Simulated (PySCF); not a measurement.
# What CAM-B3LYP and PBE0 cost for C4H11ClOSi2

C4H11ClOSi2 (SMILES Cl[SiH2]O[SiH2]C1CCC1) has 19 atoms, and is taken here as neutral and with spin multiplicity 1. An NMR calculation at the PBE0/pcSseg-1 level (212 basis functions) needed 43 s in PySCF, on 1 thread of an Arm Neoverse V2.

Neighbour distances include: Si–Cl 2.07 Å, Si–O 1.64 to 1.67 Å, Si–C 1.87 Å, C–C 1.54 to 1.55 Å. TDDFT calculation with polarisability, run with PySCF 2.14.0 (with in-house routines). Settings: def2-SVPD (266 functions); density fitting; continuum solvent, acetonitrile. CAM-B3LYP (6 singlets) took 97 s on 1 thread of an Arm Neoverse V2. Result: lowest singlet excitation 7.27 eV, HOMO–LUMO gap 10.21 eV.

The geometry is the same as above. NMR calculation, computed with PySCF 2.14.0 (with in-house routines). Settings: pcSseg-1 (212 functions); density fitting; continuum solvent, water. PBE0 took 43 s on 1 thread of an Arm Neoverse V2. Result: mean C shielding 163.0 ppm, mean H shielding 28.06 ppm, HOMO–LUMO gap 8.26 eV.

Each time is the wall time of a single run on a shared host, where other jobs can slow it. Results belong to these settings; their convergence is not shown here.
